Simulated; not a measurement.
# WIn31P32 at 2 levels of theory: results, times and hardware

The system is a supercell of composition WIn31P32. A run at the HSE06 level (64 atoms, 1×1×1 shifted k mesh) finished in 71 s, on one NVIDIA GB200 GPU and 8 threads of an Arm Neoverse V2.

Cell: 64 atoms, edges of 11.756 Å, angles of 90°, 25.39 Å³ per atom. Single points with forces, populations and analysis of states, computed with an electronic-structure code. Settings: a 1×1×1 shifted k mesh; spin-polarised; symmetry off. Each run used one NVIDIA GB200 GPU and 8 threads of an Arm Neoverse V2.

| Method | Basis | Gap (eV) | Largest force (eV/Å) | Net moment (μB) | Wall time |
| --- | --- | --- | --- | --- | --- |
| r²SCAN | PAW, 500 eV | 0.29 | 0.303 | 1.00 | 10 s |
| HSE06 | PAW, 420 eV | – | 0.457 | – | 71 s |

No ratio is drawn from the two times, since the runs differ in settings. At one k point in this cell, the results of HSE06 may be off.

The HSE06 run was launched with `dft run in.yaml --threads 8 --pin off --max-ram 118750MiB --runs-dir r --events-out ev --progress --plain --backend cuda --devices 0, --max-vram 170GiB`.

Times are wall-clock times, each measured once on a shared host, where other jobs can slow it. Other jobs may have used the GPU too. The program was a development build of December 2026, and later builds may differ in speed. With spin, its times can include a search for a lower state. Gaps lie between the cell's highest filled and lowest empty level on the k mesh. Results belong to these settings; their convergence is not shown here.
